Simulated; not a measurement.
# C4H5FN2 at 3 levels of theory: results, times and hardware

C4H5FN2 (SMILES Cc1nc[nH]c1F) has 12 atoms, and is taken here as neutral and with spin multiplicity 1. A run at the CCSD(T)/def2-SVP level (123 basis functions) needed 29 s, on 2 threads of an Arm Neoverse V1. Every run below took under a minute.

Neighbour distances include: C–F 1.32 Å, C–N 1.31 to 1.38 Å, C–C 1.37 to 1.49 Å, N–H 1.01 Å. Single points, computed with an electronic-structure code. Hardware for each run: 2 threads of an Arm Neoverse V1.

| Method | Basis | Energy (hartree) | Correlation energy (hartree) | Wall time | Notes |
| --- | --- | --- | --- | --- | --- |
| MP2 | def2-TZVPP (287 functions) | −364.13356 | −1.29016 | 11 s | 7 frozen orbitals |
| CCSD(T) | def2-SVP (123 functions) | −363.53337 | −1.10940 | 29 s | 7 frozen orbitals |

No ratio is drawn from the two times, since the runs differ in settings.

Another geometry was used too. Neighbour distances include: C–F 1.34 Å, C–N 1.30 to 1.37 Å, C–C 1.36 to 1.49 Å, N–H 1.01 Å. Single point, run with an electronic-structure code. Settings: def2-SVP (123 functions); no search from other starts. r²SCAN-D4 took 2.5 s on 2 threads of an Arm Neoverse V1. Result: energy −364.30654 hartree, HOMO–LUMO gap 5.53 eV.

The CCSD(T)/def2-SVP run was launched with `dft run input.yaml --threads 2 --pin off --max-ram 5220MiB --events-out events.jsonl --progress --plain --runs-dir runs`.

Times are wall-clock times, each measured once on a shared host, where other jobs can slow it. The times of the program are those of a development build of December 2026. Unless noted, its times include a search for a lower state from other starts. The results hold for the settings shown, and need not be converged.
